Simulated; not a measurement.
# Timings for ZnSiH4O: HF and r²SCAN

ZnSiH4O (SMILES [SiH2-][OH+][ZnH]) has 7 atoms, and is taken here as neutral and with spin multiplicity 1. A run at the r²SCAN-D4/def2-SVP level (83 basis functions) finished in 6.0 s, on 1 thread of an Intel Xeon at 2.5 GHz (Skylake/Cascade Lake). Every run below took under ten seconds.

Neighbour distances include: Zn–O 2.21 Å, Si–O 1.68 Å, Zn–H 1.64 Å, Si–H 1.47 Å. Single points, run with an electronic-structure code. Each one ran with 1 thread of an Intel Xeon at 2.5 GHz (Skylake/Cascade Lake).

| Method | Basis | Energy (hartree) | Wall time | Notes |
| --- | --- | --- | --- | --- |
| r²SCAN-D4 | def2-SVP (83 functions) | −2145.93883 | 6.0 s | no search from other starts |
| HF | STO-3G (36 functions) | −2118.87490 | 6.0 s |  |

No ratio is drawn from the two times, since the runs differ in settings. A busy host probably lengthened the run of HF/STO-3G.

The r²SCAN-D4/def2-SVP run was launched with `dft run input.yaml --threads 1 --pin off --max-ram 2610MiB --events-out events.jsonl --progress --plain --runs-dir runs`.

Each time is the wall time of a single run on a host shared with other jobs, which makes it rough. The program was a development build of December 2026, and later builds may differ in speed. Unless noted, its times include a search for a lower state from other starts. The results hold for the settings shown, and need not be converged.
